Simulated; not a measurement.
# The cost of calculations on CuSiNHO

CuSiNHO (SMILES [NH+]#[Si][O][Cu]) has 5 atoms, and is taken here with a charge of +1 and with spin multiplicity 3, which need not be its ground state. A run at the PBE0/def2-TZVPD level (177 basis functions) took 1.8 min, on 1 thread of an AMD EPYC (Zen 3). Every run below took under five minutes.

Neighbour distances: Cu–O 1.88 Å, Si–O 1.54 Å, Si–N 1.54 Å, N–H 1.01 Å. Single point, run with an electronic-structure code. Settings: def2-TZVPD (177 functions); unrestricted. PBE0 took 1.8 min on 1 thread of an AMD EPYC (Zen 3). Result: energy −2059.78561 hartree.

Another geometry was used too. Neighbour distances: Cu–O 1.92 Å, Si–O 1.52 Å, Si–N 1.59 Å, N–H 1.02 Å. Single point, computed with an electronic-structure code. Settings: def2-SVP (82 functions); unrestricted; no search from other starts. r²SCAN-D4 took 17 s on 1 thread of an AMD EPYC (Zen 3). Result: energy −2059.68121 hartree.

The PBE0/def2-TZVPD run was launched with `dft run input.yaml --threads 1 --pin off --max-ram 2610MiB --events-out events.jsonl --progress --plain --runs-dir runs`.

Times are wall-clock times, each measured once on a host shared with other jobs, which makes it rough. The times of the program are those of a development build of December 2026. Unless noted, its times include a search for a lower state from other starts. Results belong to these settings; their convergence is not shown here.
